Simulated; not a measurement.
# CH4BLiO: results and run times by method

CH4BLiO (SMILES [Li][O]CB) has 8 atoms, and is taken here as neutral and with spin multiplicity 1. A run at the CCSD(T)/def2-TZVPP level (168 basis functions) took 32 s, on 2 threads of an Arm Neoverse V2.

Neighbour distances include: C–O 1.37 Å, Li–O 1.58 Å, B–C 1.55 Å, C–H 1.12 Å. Single points, run with an electronic-structure code. Settings: def2-TZVPP (168 functions). Hardware for each run: 2 threads of an Arm Neoverse V2.
- PBE-D4: 1.6 s; energy −147.95250 hartree
- r²SCAN-D4: 3.4 s; energy −148.06669 hartree
- B3LYP-D4: 2.2 s; energy −148.18156 hartree
- PBE0-D4: 2.2 s; energy −147.96760 hartree, HOMO–LUMO gap 4.52 eV
- ωB97M-V: 7.5 s; energy −148.08448 hartree
- CCSD(T) (3 frozen orbitals): 32 s; energy −147.84697 hartree, correlation energy −0.60799 hartree

On like hardware and at like settings, r²SCAN-D4 took about 2.1 times as long as PBE-D4, ωB97M-V about 4.7 times and CCSD(T) about 20 times.

The CCSD(T) run was launched with `dft run in.yaml --threads 2 --pin off --events-out ev --progress --plain --max-ram 4352MiB`.

Times are wall-clock times, each measured once on a shared host, where other jobs can slow it. The program was a development build of December 2026, and later builds may differ in speed. Unless noted, its times include a search for a lower state from other starts. The results hold for the settings shown, and need not be converged.
